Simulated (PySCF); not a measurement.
# C6H12FO5P: results and run times by method

C6H12FO5P (SMILES CC(F)(CO)C(O)C=CP(=O)(O)O) has 25 atoms, and is taken here as neutral and with spin multiplicity 1. An NMR calculation at the B3LYP/pcSseg-1 level (288 basis functions) needed 99 s in PySCF, on 1 thread of an AMD EPYC 9R14 (Zen 4).

Neighbour distances include: P–O 1.47 to 1.61 Å, C–P 1.80 Å, C–F 1.41 Å, C–O 1.40 Å. NMR calculations, run with PySCF 2.14.0 (with in-house routines). Settings: pcSseg-1 (288 functions); density fitting. Each run used 1 thread of an AMD EPYC 9R14 (Zen 4).
- PBE: 92 s; mean C shielding 88.4 ppm, mean H shielding 28.41 ppm, HOMO–LUMO gap 4.62 eV
- B3LYP: 99 s; mean C shielding 87.6 ppm, mean H shielding 28.61 ppm, HOMO–LUMO gap 6.77 eV
- PBE0: 63 s; mean C shielding 94.0 ppm, mean H shielding 28.47 ppm, HOMO–LUMO gap 7.21 eV

With matching settings and hardware, PBE0 took about 0.68 times as long as PBE. A ratio under one can come from fewer iterations or a quieter host. No ratio to PBE is drawn for B3LYP, because of possibly different loads on the hosts. A busy host probably lengthened the run of B3LYP.

Times are wall-clock times, each measured once on a host shared with other jobs, which makes it rough. Results belong to these settings; their convergence is not shown here.
